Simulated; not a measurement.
# The cost of calculations on Li2TiO3

The system is a crystal of composition Li2TiO3. A run at the HSE06 level (6 atoms, 6×6×6 k mesh) finished in 95 s, on 4 threads of an Arm Neoverse V1. Every run below took under five minutes.

Cell: 6 atoms, space group Immm, edges of 5.084 Å, angles of 146.7°, 134.3° and 57.7°, 8.54 Å³ per atom. Single points with forces, stress and bands on a path, computed with an electronic-structure code. Settings: no spin polarisation. Each run used 4 threads of an Arm Neoverse V1.

| Method | Basis | k mesh | Gap (eV) | Pressure (GPa) | Largest force (eV/Å) | Wall time | Notes |
| --- | --- | --- | --- | --- | --- | --- | --- |
| PBE | PAW, 420 eV | 10×10×10 | 2.17 | 4.6 | 0.202 | 4.0 s |  |
| r²SCAN | PAW, 500 eV | 10×10×10 | 2.56 | 0.0 | 0.002 | 10 s |  |
| HSE06 | PAW, 420 eV | 6×6×6 | 3.69 | −2.0 | 0.300 | 95 s | also fields on a grid |
| PBE0 | PAW, 420 eV | 6×6×6 | 4.43 | −2.1 | 0.304 | 99 s |  |

No ratio to PBE is drawn for r²SCAN, HSE06 or PBE0, since the runs differ in settings.

Starting cell: 6 atoms, space group Immm, edges of 5.147 Å, angles of 146.8°, 134.6° and 57.4°, 8.79 Å³ per atom. Relaxations of cell and atoms, computed with an electronic-structure code. Settings: a 10×10×10 k mesh; no spin polarisation. Each run used 4 threads of an Arm Neoverse V1.

| Method | Basis | Relaxed volume (Å³/atom) | Gap (eV) | Wall time |
| --- | --- | --- | --- | --- |
| PBEsol | PAW, 420 eV | 8.48 | 2.14 | 26 s |
| r²SCAN | PAW, 500 eV | 8.54 | 2.56 | 46 s |

No ratio is drawn from the two times, since the runs differ in settings.

The HSE06 run was launched with `dft run input.yaml --threads 4 --pin off --max-ram 5529MiB --backend cpu --events-out ev --progress --plain --runs-dir out`.

Times are wall-clock times, each measured once on a shared host, where other jobs can slow it. The program was a development build of December 2026, and later builds may differ in speed. Gaps are read on the k mesh, which can miss the band edges. The results hold for the settings shown, and need not be converged.
